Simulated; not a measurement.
# How long does r²SCAN take for La23Tl8?

The system is a supercell of composition La23Tl8. A relaxation of the atoms at the r²SCAN level (31 atoms, 2×2×2 shifted k mesh) needed 16 min, on 8 threads of an Arm Neoverse V2.

Starting cell: 31 atoms, edges of 9.928, 9.928 and 10.522 Å, angles of 90°, 33.46 Å³ per atom. Relaxation of the atoms, computed with an electronic-structure code. Further output: fields on a grid. Settings: plane waves to 500 eV with PAW; a 2×2×2 shifted k mesh; no spin polarisation. r²SCAN took 16 min on 8 threads of an Arm Neoverse V2. Result: no gap.

Another structure of this composition, at the start: 31 atoms, edges of 10.154 Å, angles of 90°, 33.77 Å³ per atom. Relaxation of the atoms, run with an electronic-structure code. Further output: fields on a grid. Settings: plane waves to 420 eV with PAW; a 2×2×2 shifted k mesh; no spin polarisation. PBE took 40 s on 8 threads of an AMD EPYC 9R45 (Zen 5). Result: no gap.

The r²SCAN run was launched with `dft run input.yaml --threads 8 --pin off --max-ram 14336MiB --backend cpu --events-out ev --progress --plain --runs-dir out`.

Times are wall-clock times, each measured once on a shared host, where other jobs can slow it. The program was a development build of December 2026, and later builds may differ in speed. Results belong to these settings; their convergence is not shown here.
